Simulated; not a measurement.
# What PBE and PBE0 cost for C24H18

C24H18 (SMILES c1ccc(-c2ccc(-c3ccc(-c4ccccc4)cc3)cc2)cc1) has 42 atoms, and is taken here as neutral and with spin multiplicity 3, which need not be its ground state. A run at the PBE0-D4/def2-TZVP level (852 basis functions) needed 19 s, on one NVIDIA H100 GPU and 2 threads of an AMD EPYC 7R13 (Zen 3). Every run below took under a minute.

Neighbour distances: C–C 1.39 to 1.48 Å, C–H 1.09 Å. Single points, run with an electronic-structure code. Settings: def2-TZVP (852 functions); unrestricted; no search from other starts; density fitting. Each run used one NVIDIA H100 GPU and 2 threads of an AMD EPYC 7R13 (Zen 3).

| Method | Energy (hartree) | Wall time | Notes |
| --- | --- | --- | --- |
| PBE-D4 | −924.49085 | 13 s | started from an earlier run |
| PBE0-D4 | −924.55753 | 19 s |  |

No cost ratio is given, since the runs differ in settings.

The PBE0-D4 run was launched with `dft run in.yaml --threads 2 --pin off --events-out ev --progress --plain --max-ram 32768MiB --backend cuda --devices 0, --max-vram 18GiB`.

Each time is the wall time of a single run on a host shared with other jobs, which makes it rough. Other jobs may have used the GPU too. The program was a development build of December 2026, and later builds may differ in speed. Results belong to these settings; their convergence is not shown here.
